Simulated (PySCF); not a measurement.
# How long does PBE0 take for C5H14NPSi?

C5H14NPSi (SMILES CCN(C)P1CC1[SiH3]) has 22 atoms, and is taken here as neutral and with spin multiplicity 1. An NMR calculation at the PBE0/pcSseg-1 level (220 basis functions) finished in 68 s in PySCF, on 1 thread of an Arm Neoverse N1. Every run below took under five minutes.

Neighbour distances include: P–N 1.75 Å, C–P 1.85 to 1.87 Å, Si–C 1.87 Å, C–N 1.45 Å. NMR calculations, computed with PySCF 2.14.0 (with in-house routines). Settings: pcSseg-1 (220 functions); density fitting. Each run used 1 thread of an Arm Neoverse N1.

| Method | Mean C shielding (ppm) | Mean H shielding (ppm) | HOMO–LUMO gap (eV) | Wall time | Notes |
| --- | --- | --- | --- | --- | --- |
| PBE | 151.7 | 29.01 | 4.17 | 93 s |  |
| PBE0 | 157.9 | 29.08 | 6.24 | 68 s | continuum solvent, methanol |

No ratio is drawn from the two times, since the runs differ in settings.

Times are wall-clock times, each measured once on a shared host, where other jobs can slow it. The results hold for the settings shown, and need not be converged.
